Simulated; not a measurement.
# BeAlH2 at 10 levels of theory: results, times and hardware

BeAlH2 has 4 atoms, and is taken here with a charge of +1 and with spin multiplicity 1. A run at the CCSD(T)/def2-QZVPP level (166 basis functions) took 8.5 s, on 1 thread of an Arm Neoverse V1. Every run below took under ten seconds.

Neighbour distances: Be–Al 2.32 Å, Al–H 1.60 Å, Be–H 1.34 Å. Single points, computed with an electronic-structure code. Settings: def2-QZVPP (166 functions). Each run used 1 thread of an Arm Neoverse V1.

| Method | Energy (hartree) | Correlation energy (hartree) | HOMO–LUMO gap (eV) | Wall time | Notes |
| --- | --- | --- | --- | --- | --- |
| BLYP | −258.04501 | – | – | 2.4 s |  |
| PBE | −257.86503 | – | 2.38 | 1.8 s |  |
| B97M-V | −258.00783 | – | – | 7.5 s |  |
| r²SCAN | −257.99411 | – | – | 3.3 s |  |
| HF | −257.42337 | – | – | 4.5 s | unrestricted |
| B3LYP | −258.07767 | – | – | 2.6 s |  |
| PBE0 | −257.89543 | – | 4.34 | 2.2 s |  |
| ωB97M-V | −258.01053 | – | 8.26 | 8.0 s |  |
| B2PLYP | −257.90845 | – | – | 4.7 s | 6 frozen orbitals |
| CCSD(T) | −257.55040 | −0.12701 | – | 8.5 s | 6 frozen orbitals |

At the same numerical settings on the same kind of machine, ωB97M-V took about 4.4 times as long as PBE, B2PLYP about 2.5 times and CCSD(T) about 4.6 times.

The CCSD(T) run was launched with `dft run in.yaml --threads 1 --pin off --events-out ev --progress --plain --max-ram 2393MiB`.

Times are wall-clock times, each measured once on a host shared with other jobs, which makes it rough. The program was a development build of December 2026, and later builds may differ in speed. Unless noted, its times include a search for a lower state from other starts. Results belong to these settings; their convergence is not shown here.
